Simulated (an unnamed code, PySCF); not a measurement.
# Timings for C2H6OZn: PBE, CCSD(T) and more

C2H6OZn (SMILES C[O][Zn][CH3]) has 10 atoms, and is taken here as neutral and with spin multiplicity 1. A run at the CCSD(T)/def2-TZVPP level (241 basis functions) took 6.5 s in the unnamed code, on one NVIDIA H100 GPU and 2 threads of an AMD EPYC 7R13 (Zen 3).

Neighbour distances: Zn–O 1.78 Å, Zn–C 1.92 Å, C–O 1.40 Å, C–H 1.09 to 1.10 Å. Single points, run with the unnamed code.

| Method | Basis | Energy (hartree) | Correlation energy (hartree) | HOMO–LUMO gap (eV) | Dipole (D) | Wall time | Hardware | Notes |
| --- | --- | --- | --- | --- | --- | --- | --- | --- |
| LDA | def2-TZVPP (241 functions) | −1930.31257 | – | 4.57 | – | 3.1 s | 2 threads, AMD EPYC 7R13 (Zen 3) |  |
| revPBE-D4 | def2-TZVPP (241 functions) | −1934.35593 | – | 4.58 | – | 9.0 s | 2 threads, AMD EPYC 7R13 (Zen 3) |  |
| B97M-V | def2-TZVPP (241 functions) | −1934.12710 | – | 4.98 | – | 18 s | 2 threads, AMD EPYC 7R13 (Zen 3) |  |
| r²SCAN-D4 | def2-TZVPP (241 functions) | −1934.40625 | – | 5.22 | 1.54 | 14 s | 2 threads, AMD EPYC 7R13 (Zen 3) | also forces |
| HSE06-D4 | def2-TZVPP (241 functions) | −1934.06927 | – | 6.08 | – | 6.5 s | 2 threads, AMD EPYC 7R13 (Zen 3) |  |
| LC-ωPBE | def2-TZVPP (241 functions) | −1934.18782 | – | 11.62 | – | 7.0 s | 2 threads, AMD EPYC 7R13 (Zen 3) |  |
| PBE0-D4 | def2-TZVPP (241 functions) | −1934.07973 | – | 6.85 | – | 9.0 s | 2 threads, AMD EPYC 7R13 (Zen 3) |  |
| B2PLYP | def2-TZVPP (241 functions) | −1934.10172 | – | – | – | 14 s | 2 threads, AMD EPYC 7R13 (Zen 3) | 12 frozen orbitals |
| RPA@PBE | def2-TZVPP (241 functions) | −1933.49853 | −1.62170 | – | – | 8.5 s | 2 threads, AMD EPYC 7R13 (Zen 3) | 12 frozen orbitals |
| CCSD(T) | def2-SVP (103 functions) | −1932.34427 | −0.82081 | – | – | 9.5 s | 2 threads, AMD EPYC 7R13 (Zen 3) | 12 frozen orbitals |
| CCSD(T) | def2-TZVPP (241 functions) | −1933.07781 | −1.12872 | – | – | 6.5 s | 1 × NVIDIA H100 + 2 threads, AMD EPYC 7R13 (Zen 3) | 12 frozen orbitals |

No ratio to LDA/def2-TZVPP is drawn for the higher levels, because of different hardware or settings or possibly different loads on the hosts. A busy host probably lengthened several of these runs.

Another geometry was used too. Neighbour distances: Zn–O 1.78 Å, Zn–C 1.92 Å, C–O 1.39 Å, C–H 1.09 to 1.10 Å. Single points, run with PySCF 2.14.0. Settings: density fitting. Each run used 2 threads of an Arm Neoverse V1.

| Method | Basis | Energy (hartree) | Correlation energy (hartree) | HOMO–LUMO gap (eV) | Dipole (D) | Notes |
| --- | --- | --- | --- | --- | --- | --- |
| PBE-D4 | def2-TZVPP (241 functions) | −1934.05126 | – | 4.57 | 1.49 |  |
| r²SCAN-D4 | def2-TZVPP (241 functions) | −1934.40634 | – | 5.22 | 1.53 |  |
| PBE0-D4 | def2-TZVPP (241 functions) | −1934.07982 | – | 6.85 | 1.57 |  |
| B2PLYP | def2-TZVPP (241 functions) | −1934.10171 | – | – | – | 12 frozen orbitals |
| MP2 | def2-TZVPP (241 functions) | −1933.06093 | −1.11193 | – | – | 12 frozen orbitals |
| CCSD(T) | def2-TZVP (177 functions) | −1932.98266 | −1.03642 | – | – | 12 frozen orbitals |

The CCSD(T)/def2-TZVPP run was launched with `dft run in.yaml --threads 2 --pin off --events-out ev --progress --plain --max-ram 32768MiB --backend cuda --devices 0, --max-vram 18GiB`.

Each time is the wall time of a single run on a host shared with other jobs, which makes it rough. Other jobs may have used the GPU too. The unnamed code was a development build of December 2026, and later builds may differ in speed. Unless noted, its times include a search for a lower state from other starts. The results hold for the settings shown, and need not be converged.
